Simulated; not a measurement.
# What PBE and HSE06 cost for Si16C15Sb

The system is a supercell of composition Si16C15Sb with a charge of +1 per cell. A run at the HSE06 level (32 atoms, 1×1×1 shifted k mesh) finished in 11 s, on 8 threads of an Arm Neoverse V1, building on an earlier run.

Cell: 32 atoms, edges of 7.586 Å, angles of 109.5°, 10.50 Å³ per atom. Single points with forces, computed with an electronic-structure code. Settings: a 1×1×1 shifted k mesh; no spin polarisation. Each one ran with 8 threads of an Arm Neoverse V1.
- LDA (plane waves to 420 eV with PAW (an earlier set)): 1.8 s; gap 2.55 eV, largest force 0.127 eV/Å
- PBE (plane waves to 550 eV with PAW (an earlier set)): 2.0 s; gap 2.59 eV, largest force 0.001 eV/Å
- r²SCAN (plane waves to 500 eV with PAW (an earlier set)): 2.8 s; gap 2.97 eV, largest force 0.298 eV/Å
- HSE06 (plane waves to 420 eV with PAW (an earlier set); started from an earlier run; also populations and analysis of states): 11 s; largest force 0.193 eV/Å

No ratio to PBE is drawn for r²SCAN or HSE06, since the runs differ in settings. At one k point in this cell, the results of HSE06 may be off.

The HSE06 run was launched with `dft run input.yaml --threads 8 --pin off --max-ram 18841MiB --backend cpu --events-out ev --progress --plain --runs-dir out`.

Times are wall-clock times, each measured once on a shared host, where other jobs can slow it. The program was a development build of December 2026, and later builds may differ in speed. Gaps lie between the cell's highest filled and lowest empty level on the k mesh. The 1×1×1 mesh is coarse, and a denser one would cost more. Results belong to these settings; their convergence is not shown here.
